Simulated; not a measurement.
WOCl3 at 11 levels of theory: results, times and hardware

WOCl3 has 5 atoms, and is taken here as neutral and with spin multiplicity 2. A run at the CCSD(T)/def2-SVP level (100 basis functions) took 11 s, on 8 threads of an Arm Neoverse V2. Every run below took under a minute.

Neighbour distances: W–Cl 2.28 Å, W–O 1.68 Å. Single points, run with an electronic-structure code. Settings: def2-SVP (100 functions); unrestricted; core potential. Hardware for each run: 8 threads of an Arm Neoverse V2.

Method     Energy (hartree)  Correlation energy (hartree)  Wall time  Notes
PBE        −1522.03289       –                             1.4 s
SVWN5      −1517.55594       –                             1.0 s
r²SCAN     −1522.54527       –                             3.6 s
HF         −1519.41856       –                             1.7 s
B3LYP      −1522.67828       –                             1.7 s
CAM-B3LYP  −1522.57178       –                             2.3 s
ωB97M-V    −1522.43905       –                             8.7 s
B2PLYP     −1521.95884       –                             3.3 s      16 frozen orbitals
MP2        −1520.34347       −0.92492                      1.7 s      16 frozen orbitals
RPA@PBE    −1520.69594       −1.35290                      2.3 s      16 frozen orbitals
CCSD(T)    −1520.37271       −0.95416                      11 s       16 frozen orbitals

No ratio to PBE is drawn for the higher levels, because of different settings or searches for a lower state. MP2 gives 97 % of the correlation energy of CCSD(T).

The CCSD(T) run was launched with:
    dft run molecule.yaml --threads 8 --pin off --max-ram 17400MiB --events-out events.jsonl --progress --plain --runs-dir runs

Each time is the wall time of a single run on a host shared with other jobs, which makes it rough. The times of the program are those of a development build of December 2026. Unless noted, its times include a search for a lower state from other starts. Results belong to these settings; their convergence is not shown here.
